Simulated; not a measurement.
# CH6NNaOSi at 2 levels of theory: results, times and hardware

CH6NNaOSi has 11 atoms, and is taken here as neutral and with spin multiplicity 1. A run at the r²SCAN-D4/def2-SVP level (105 basis functions) needed 2.1 s, on 2 threads of an Arm Neoverse V1. Every run below took under ten seconds.

Neighbour distances include: Na–Si 2.80 Å, Si–O 1.50 Å, Na–O 2.31 Å, Na–N 2.50 Å. Single points, computed with an electronic-structure code. Hardware for each run: 2 threads of an Arm Neoverse V1.
- r²SCAN-D4 (def2-SVP, 105 functions; no search from other starts): 2.1 s; energy −623.01120 hartree
- HF (STO-3G, 39 functions): 0.18 s; energy −613.80496 hartree

No ratio is drawn from the two times, since the runs differ in settings.

The r²SCAN-D4/def2-SVP run was launched with `dft run input.yaml --threads 2 --pin off --max-ram 4350MiB --events-out events.jsonl --progress --plain --runs-dir runs`.

Each time is the wall time of a single run on a shared host, where other jobs can slow it. The times of the program are those of a development build of December 2026. Unless noted, its times include a search for a lower state from other starts. The results hold for the settings shown, and need not be converged.
